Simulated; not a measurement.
The cost of calculations on AlSiNH6S

AlSiNH6S (SMILES N[SiH2][S][AlH2]) has 10 atoms, and is taken here as neutral and with spin multiplicity 1. A run at the CCSD(T)/def2-TZVPP level (241 basis functions) took 7.2 min, on 2 threads of an Arm Neoverse V1. Every run below took under ten minutes.

Neighbour distances include: Si–S 2.16 Å, Al–S 2.17 Å, Si–N 1.71 Å, Si–H 1.48 Å. Single points, computed with an electronic-structure code. Hardware for each run: 2 threads of an Arm Neoverse V1.

Method      Basis                       Energy (hartree)  Correlation energy (hartree)  HOMO–LUMO gap (eV)  Dipole (D)  Wall time  Notes
BLYP-D4     def2-TZVPP (241 functions)  −988.60372        –                             3.95                –           3.3 s
revPBE-D4   def2-TZVPP (241 functions)  −988.43141        –                             4.02                –           3.4 s
B97M-V      def2-TZVPP (241 functions)  −988.38199        –                             4.47                –           15 s
r²SCAN-D4   def2-TZVPP (241 functions)  −988.50677        –                             4.55                1.78        8.5 s      also forces
HSE06-D4    def2-TZVPP (241 functions)  −988.15691        –                             5.21                –           6.0 s
PBE0-D4     def2-TZVPP (241 functions)  −988.18071        –                             5.98                –           5.5 s
r²SCAN0-D4  def2-TZVPP (241 functions)  −988.48892        –                             6.35                –           9.0 s
PBE-QIDH    def2-TZVPP (241 functions)  −987.91021        –                             –                   –           9.0 s      16 frozen orbitals
MP2         def2-QZVPP (447 functions)  −987.15193        −0.64446                      –                   –           31 s       16 frozen orbitals
RPA@PBE     def2-TZVPP (241 functions)  −987.47567        −1.05425                      –                   –           7.5 s      16 frozen orbitals
CCSD(T)     def2-TZVPP (241 functions)  −987.15185        −0.67473                      –                   –           7.2 min    16 frozen orbitals

At the same numerical settings on the same kind of machine, PBE-QIDH/def2-TZVPP took about 2.7 times as long as BLYP-D4/def2-TZVPP, RPA@PBE/def2-TZVPP about 2.3 times and CCSD(T)/def2-TZVPP about 130 times. No ratio to BLYP-D4/def2-TZVPP is drawn for r²SCAN-D4/def2-TZVPP or MP2/def2-QZVPP, since the runs differ in settings.

The CCSD(T)/def2-TZVPP run was launched with:
    dft run in.yaml --threads 2 --pin off --events-out ev --progress --plain --max-ram 4352MiB

Each time is the wall time of a single run on a host shared with other jobs, which makes it rough. The times of the program are those of a development build of December 2026. Unless noted, its times include a search for a lower state from other starts. The results hold for the settings shown, and need not be converged.
